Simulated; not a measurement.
# Rb2ScAgI6 at 2 levels of theory: results, times and hardware

The system is a crystal of composition Rb2ScAgI6. A run at the r²SCAN level (10 atoms, 4×4×4 k mesh) needed 79 s, on 2 threads of an Arm Neoverse N1. Every run below took under five minutes.

Cell: 10 atoms, space group Fm-3m, edges of 8.400 Å, angles of 60°, 41.92 Å³ per atom. Single points with forces, stress, Bader charges and fields on a grid, run with an electronic-structure code. Settings: plane waves to 500 eV with PAW; a 4×4×4 k mesh; no spin polarisation. Each run used 2 threads of an Arm Neoverse N1.

| Method | Gap (eV) | Pressure (GPa) | Wall time |
| --- | --- | --- | --- |
| PBE | 2.06 | 0.0 | 64 s |
| r²SCAN | 2.44 | −0.4 | 79 s |

No ratio is drawn from the two times, since the runs differ in settings. From PBE to r²SCAN the gap goes from 2.06 to 2.44 eV.

The r²SCAN run was launched with `dft run input.yaml --threads 2 --pin off --max-ram 4096MiB --backend cpu --events-out ev --progress --plain --runs-dir out`.

Times are wall-clock times, each measured once on a shared host, where other jobs can slow it. The times of the program are those of a development build of December 2026. Gaps are read on the k mesh, which can miss the band edges. The results hold for the settings shown, and need not be converged.
